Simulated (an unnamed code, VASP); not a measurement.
# What PBE and r²SCAN cost for Hf3As

The system is a crystal of composition Hf3As. A relaxation of cell and atoms at the r²SCAN level (4 atoms, 12×12×12 k mesh) needed 25 min in VASP, with 1 MPI rank on a virtual AMD Turin.

Starting cell: 4 atoms, space group Pm-3m, edges of 4.267 Å, angles of 90°, 19.42 Å³ per atom. Relaxation of cell and atoms, run with VASP 6.6.1. Settings: plane waves to 600 eV with PAW (As, Hf_pv); a 12×12×12 k mesh; no spin polarisation. r²SCAN took 25 min with 1 MPI rank on a virtual AMD Turin. Result: relaxed volume 19.45 Å³/atom, no gap.

The time of r²SCAN includes a first step with PBE, which took 2.8 min. A busy host probably lengthened the run of r²SCAN.

Starting cell: 4 atoms, space group Pm-3m, edges of 5.008 Å, angles of 90°, 31.40 Å³ per atom. Relaxation of cell and atoms, computed with the unnamed code. Settings: plane waves to 420 eV with PAW; a 10×10×10 k mesh; no spin polarisation; PBE. Result: relaxed volume 31.48 Å³/atom, no gap.

Each step of the r²SCAN run was launched with `mpirun -np 1 vasp_std > vasp.out`.

Times are wall-clock times, each measured once on a shared host, where other jobs can slow it. The unnamed code was a development build of December 2026. Results belong to these settings; their convergence is not shown here.
